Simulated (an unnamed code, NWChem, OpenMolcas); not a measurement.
# CH3FGeO at 10 levels of theory: results, times and hardware

CH3FGeO has 7 atoms, and is taken here with a charge of +1 and with spin multiplicity 2. A run at the CCSD(T)/def2-SVP level (89 basis functions) needed 50 s in the unnamed code, on 1 thread of an Arm Neoverse V1.

Neighbour distances: Ge–F 1.71 Å, Ge–O 1.81 Å, C–O 1.40 Å, C–H 1.10 to 1.12 Å. Single points, run with the unnamed code. Settings: def2-SVP (89 functions); unrestricted. Each run used 1 thread of an Arm Neoverse V1.

| Method | Energy (hartree) | Correlation energy (hartree) | Wall time | Notes |
| --- | --- | --- | --- | --- |
| PBE | −2290.71483 | – | 5.1 s |  |
| SVWN5 | −2286.56313 | – | 2.4 s |  |
| r²SCAN | −2291.13584 | – | 11 s |  |
| HF | −2288.55826 | – | 5.7 s |  |
| B3LYP | −2291.29119 | – | 6.3 s |  |
| PBE0-D4 | −2290.75945 | – | 6.3 s |  |
| ωB97M-V | −2291.05350 | – | 29 s |  |
| MP2 | −2289.24453 | −0.68627 | 5.7 s | 12 frozen orbitals |
| CCSD(T) | −2289.29559 | −0.73733 | 50 s | 12 frozen orbitals |

No ratio to PBE is drawn for the higher levels, because of different settings or searches for a lower state. MP2 gives 93 % of the correlation energy of CCSD(T).

Another geometry was used too. Neighbour distances: Ge–F 1.77 Å, Ge–O 1.76 Å, C–O 1.41 Å, C–H 1.09 Å. Single points, run with OpenMolcas 26.06. Settings: 6-31G* (80 functions). Each run used 1 thread of an AMD EPYC 7R43 (Zen 3).

| Method | Energy (hartree) | Notes |
| --- | --- | --- |
| PBE | −2290.83182 | unrestricted |
| r²SCAN | −2291.24246 | unrestricted |
| HF | −2288.67158 | unrestricted |
| B3LYP | −2291.40682 | unrestricted |
| CCSD(T) | −2289.40632 | 12 frozen orbitals; restricted open-shell |

The geometry is the same as just above. Single points, computed with NWChem 7.3.0. Settings: 6-31G* (80 functions); unrestricted. Each one ran with 1 thread of an AMD EPYC 9R45 (Zen 5).

| Method | Energy (hartree) | Correlation energy (hartree) | Notes |
| --- | --- | --- | --- |
| PBE | −2290.83183 | – |  |
| HF | −2288.67844 | – |  |
| PBE0 | −2290.87183 | – |  |
| MP2 | −2289.34808 | −0.66964 | 12 frozen orbitals |

The CCSD(T)/def2-SVP run was launched with `dft run run.yaml --threads 1 --pin off --max-ram 3480MiB --events-out events.jsonl --progress --plain --runs-dir runs`.

Times are wall-clock times, each measured once on a host shared with other jobs, which makes it rough. The unnamed code was a development build of December 2026, and later builds may differ in speed. Unless noted, its times include a search for a lower state from other starts. Results belong to these settings; their convergence is not shown here.
